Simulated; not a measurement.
# The cost of calculations on AlSiN2H9O

AlSiN2H9O has 14 atoms, and is taken here as neutral and with spin multiplicity 1. A geometry optimisation at the B3LYP/def2-SVP level (123 basis functions) finished in 48 s, on 4 threads of an Arm Neoverse V2. Every run below took under five minutes.

Neighbour distances at the start include: Si–O 1.67 Å, Al–N 1.78 to 1.88 Å, Si–H 1.49 Å, Al–H 1.58 Å. No bond of normal length joins AlN2H5 and SiH4O, which come within 2.25 Å. Geometry optimisation, run with an electronic-structure code. Settings: def2-SVP (123 functions). B3LYP took 48 s on 4 threads of an Arm Neoverse V2. Result: energy −721.95781 hartree, dipole 4.92 D.

Neighbour distances at the start include: Si–O 1.68 Å, Al–N 1.78 Å, Si–H 1.48 to 1.49 Å, Al–H 1.57 Å. No bond of normal length joins AlN2H5 and SiH4O, which come within 1.86 Å. Geometry optimisation, computed with an electronic-structure code. Settings: cc-pVDZ (123 functions). BHLYP-D4 took 69 s on 4 threads of an Arm Neoverse V2. Result: energy −722.09187 hartree, dipole 1.01 D.

The B3LYP/def2-SVP run was launched with `dft run input.yaml --threads 4 --pin off --max-ram 5120MiB --backend cpu --events-out ev --progress --plain --runs-dir out`.

Times are wall-clock times, each measured once on a host shared with other jobs, which makes it rough. The times of the program are those of a development build of December 2026. Unless noted, its times include a search for a lower state from other starts. The results hold for the settings shown, and need not be converged.
